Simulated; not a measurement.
# How long does r²SCAN take for CuI2?

The system is a crystal of composition CuI2. A relaxation of cell and atoms at the r²SCAN level (3 atoms, 10×10×10 k mesh) finished in 7.4 min, on 1 thread of a virtual AMD Turin (Zen 5). Every run below took under ten minutes.

Starting cell: 3 atoms, space group P4/mmm, edges of 5.200, 5.200 and 4.544 Å, angles of 90°, 40.96 Å³ per atom. Relaxations of cell and atoms, computed with an electronic-structure code. Settings: a 10×10×10 k mesh.

| Method | Basis | Relaxed volume (Å³/atom) | Gap (eV) | Wall time | Hardware | Notes |
| --- | --- | --- | --- | --- | --- | --- |
| PBE | PAW, 420 eV | 48.79 | none | 3.4 min | 1 thread, Intel Xeon Platinum 8581C (Emerald Rapids) | no spin polarisation |
| r²SCAN | PAW, 500 eV | 41.55 | none | 7.4 min | 1 thread, virtual AMD Turin (Zen 5) | spin-polarised; also populations |

No cost ratio is given, since the runs differ in hardware and settings.

The r²SCAN run was launched with `dft run input.yaml --threads 1 --pin off --max-ram 3072MiB --backend cpu --events-out ev --progress --plain --runs-dir out`.

Times are wall-clock times, each measured once on a shared host, where other jobs can slow it. The program was a development build of December 2026, and later builds may differ in speed. With spin, its times can include a search for a lower state. Some runs may not have reached the lowest state. The results hold for the settings shown, and need not be converged.
